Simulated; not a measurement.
# How long does r²SCAN take for C9H6N2?

C9H6N2 (SMILES Cc1c(C#N)cccc1C#N) has 17 atoms, and is taken here as neutral and with spin multiplicity 1. A run at the r²SCAN-D4/def2-SVP level (184 basis functions) took 0.92 s, on 8 threads of an Intel Xeon 6975P-C (Granite Rapids).

Neighbour distances: C–N 1.15 Å, C–C 1.38 to 1.49 Å, C–H 1.08 to 1.09 Å. Single points, run with an electronic-structure code. Hardware for each run: 8 threads of an Intel Xeon 6975P-C (Granite Rapids).
- r²SCAN-D4 (def2-SVP, 184 functions; no search from other starts): 0.92 s; energy −455.44801 hartree, HOMO–LUMO gap 4.43 eV
- HF (STO-3G, 61 functions): 0.16 s; energy −447.57393 hartree

No cost ratio is given, since the runs differ in settings.

The r²SCAN-D4/def2-SVP run was launched with `dft run input.yaml --threads 8 --pin off --max-ram 20880MiB --events-out events.jsonl --progress --plain --runs-dir runs`.

Each time is the wall time of a single run on a shared host, where other jobs can slow it. The program was a development build of December 2026, and later builds may differ in speed. Unless noted, its times include a search for a lower state from other starts. Results belong to these settings; their convergence is not shown here.
